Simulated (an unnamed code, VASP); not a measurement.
# The cost of calculations on MgAl

The system is a crystal of composition MgAl.

Cell: 2 atoms, space group P-6m2, edges of 2.994, 2.994 and 4.851 Å, angles of 90°, 90° and 120°, 18.83 Å³ per atom. Single points with forces and stress, computed with the unnamed code. Settings: no spin polarisation.
- LDA (all-electron LAPW; 10×10×6 mesh): 8.1 s on 1 thread of an Arm Neoverse V1; no gap, pressure −0.9 GPa
- PBE (all-electron LAPW; 10×10×6 mesh; also populations): 6.3 s on 1 thread of an Intel Xeon Platinum 8259CL (Cascade Lake); no gap, pressure 1.9 GPa
- r²SCAN (plane waves to 500 eV with PAW; 15×15×8 mesh; also Bader charges and fields on a grid): 17 s on 1 thread of an Intel Xeon Platinum 8488C (Sapphire Rapids); no gap, pressure 0.3 GPa

No ratio to PBE is drawn for r²SCAN, since the runs differ in hardware and settings.

Another cell: 2 atoms, space group P-6m2, edges of 3.042, 3.042 and 4.868 Å, angles of 90°, 90° and 120°, 19.51 Å³ per atom. Single point with forces and stress, run with VASP 6.6.1. Settings: plane waves to 520 eV with PAW (Al, Mg); a 9×9×6 k mesh; no spin polarisation; PBE0 with 1 MPI rank on an Intel Xeon Platinum 8559C (Emerald Rapids). Result: no gap, pressure −0.9 GPa.

PBE0 includes a first step with PBE.

Each step of the PBE0 run was launched with `mpirun -np 1 vasp_std > vasp.out`.

Times are wall-clock times, each measured once on a shared host, where other jobs can slow it. The times of the unnamed code are those of a development build of December 2026. Results belong to these settings; their convergence is not shown here.
